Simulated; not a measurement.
# Timings for C2H10GeSn: r²SCAN, B3LYP and more

C2H10GeSn (SMILES C[CH]([GeH3])[SnH3]) has 14 atoms, and is taken here as neutral and with spin multiplicity 1. A geometry optimisation at the B3LYP/def2-SVP level (136 basis functions) took 22 s, on 2 threads of an Intel Xeon 6975P-C (Granite Rapids). Every run below took under a minute.

Neighbour distances include: Sn–C 2.18 Å, Ge–C 1.97 Å, C–C 1.52 Å, Sn–H 1.66 to 1.67 Å. Single points, run with an electronic-structure code. Each run used 2 threads of an Intel Xeon at 2.5 GHz (Skylake/Cascade Lake).

| Method | Basis | Energy (hartree) | Wall time | Notes |
| --- | --- | --- | --- | --- |
| r²SCAN-D4 | def2-SVP (136 functions) | −2373.17765 | 5.7 s | no search from other starts; core potential |
| HF | STO-3G (65 functions) | −8095.72101 | 2.4 s |  |

No cost ratio is given, since the runs differ in settings.

Neighbour distances at the start include: Sn–C 2.14 Å, Ge–C 1.92 Å, C–C 1.47 Å, Sn–H 1.68 to 1.83 Å. Geometry optimisation, run with an electronic-structure code. Settings: def2-SVP (136 functions); core potential. B3LYP took 22 s on 2 threads of an Intel Xeon 6975P-C (Granite Rapids). Result: energy −2373.28519 hartree, dipole 0.84 D.

The B3LYP/def2-SVP run was launched with `dft run input.yaml --threads 2 --pin off --max-ram 3072MiB --backend cpu --events-out ev --progress --plain --runs-dir out`.

Times are wall-clock times, each measured once on a shared host, where other jobs can slow it. The times of the program are those of a development build of December 2026. Unless noted, its times include a search for a lower state from other starts. The results hold for the settings shown, and need not be converged.
